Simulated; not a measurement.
# Timings for C34H16F6: PBE and PBE0

C34H16F6 has 56 atoms, and is taken here with a charge of +1 and with spin multiplicity 2. A run at the PBE0-D4/def2-SVP level (640 basis functions) took 18 s, on one NVIDIA H100 GPU and 2 threads of an AMD EPYC 7R13 (Zen 3).

Neighbour distances: C–F 1.35 to 1.36 Å, C–C 1.23 to 1.51 Å, C–H 1.10 Å. Single points, run with an electronic-structure code. Settings: def2-SVP (640 functions); unrestricted; no search from other starts; density fitting. Hardware for each run: one NVIDIA H100 GPU and 2 threads of an AMD EPYC 7R13 (Zen 3).
- PBE-D4 (started from an earlier run): 16 s; energy −1900.38696 hartree
- PBE0-D4: 18 s; energy −1900.43661 hartree

No cost ratio is given, since the runs differ in settings.

The PBE0-D4 run was launched with `dft run in.yaml --threads 2 --pin off --events-out ev --progress --plain --max-ram 32768MiB --backend cuda --devices 0, --max-vram 18GiB`.

Each time is the wall time of a single run on a shared host, where other jobs can slow it. Other jobs may have used the GPU too. The program was a development build of December 2026, and later builds may differ in speed. The results hold for the settings shown, and need not be converged.
